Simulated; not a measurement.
C8H24Sn3: results and run times by method

C8H24Sn3 (SMILES [CH3][Sn]([CH3])([CH3])[Sn]([CH3])([CH3])[Sn]([CH3])([CH3])[CH3]) has 35 atoms, and is taken here as neutral and with spin multiplicity 1. A run at the RPA@PBE/def2-SVP level (310 basis functions) took 39 s, on 4 threads of an Arm Neoverse V2, building on an earlier run. Every run below took under a minute.

Neighbour distances: Sn–Sn 2.79 Å, Sn–C 2.17 to 2.18 Å, C–H 1.10 Å. Single points, computed with an electronic-structure code. Settings: no search from other starts. Each run used 4 threads of an Arm Neoverse V2.

Method     Basis                     Energy (hartree)  Correlation energy (hartree)  HOMO–LUMO gap (eV)  Dipole (D)  Wall time  Notes
PBE-D4     def2-SVP (310 functions)  −961.52302        –                             4.54                0.18        11 s       core potential; started from an earlier run; also forces
r²SCAN-D4  def2-SVP (310 functions)  −962.01850        –                             4.96                0.20        18 s       core potential; started from an earlier run; also forces
HF         STO-3G (145 functions)    −18203.36532      –                             15.47               –           4.8 s
PBE0-D4    def2-SVP (310 functions)  −961.63462        –                             6.24                –           20 s       core potential; started from an earlier run
MP2        def2-SVP (310 functions)  −958.26171        −1.52480                      –                   –           23 s       20 frozen orbitals; core potential; started from an earlier run
RPA@PBE    def2-SVP (310 functions)  −959.23938        −2.60436                      –                   –           39 s       20 frozen orbitals; core potential; started from an earlier run

No ratio to PBE-D4/def2-SVP is drawn for the higher levels, because of different settings or a start from an earlier run.

The RPA@PBE/def2-SVP run was launched with:
    dft run in.yaml --threads 4 --pin off --events-out ev --progress --plain --max-ram 6963MiB

Times are wall-clock times, each measured once on a shared host, where other jobs can slow it. The program was a development build of December 2026, and later builds may differ in speed. Results belong to these settings; their convergence is not shown here.
